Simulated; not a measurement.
# How long does r²SCAN take for Ti6Ru7Al16?

The system is a periodic cell of composition Ti6Ru7Al16. A run at the r²SCAN level (29 atoms, 5×5×5 k mesh) needed 2.2 min, on 1 thread of an Arm Neoverse V2. Every run below took under five minutes.

Cell: 29 atoms, space group Fm-3m, edges of 8.613 Å, angles of 60°, 15.58 Å³ per atom. Single points with forces, stress, populations and field gradients, run with an electronic-structure code. Settings: a 5×5×5 k mesh; no spin polarisation. Each one ran with 1 thread of an Arm Neoverse V2.

| Method | Basis | Gap (eV) | Pressure (GPa) | Largest force (eV/Å) | Wall time |
| --- | --- | --- | --- | --- | --- |
| PBE | PAW, 420 eV | none | −1.6 | 0.164 | 64 s |
| r²SCAN | PAW, 500 eV | none | −4.4 | 0.276 | 2.2 min |

No ratio is drawn from the two times, since the runs differ in settings.

The r²SCAN run was launched with `dft run input.yaml --threads 1 --pin off --max-ram 2560MiB --backend cpu --events-out ev --progress --plain --runs-dir out`.

Each time is the wall time of a single run on a host shared with other jobs, which makes it rough. The program was a development build of December 2026, and later builds may differ in speed. Results belong to these settings; their convergence is not shown here.
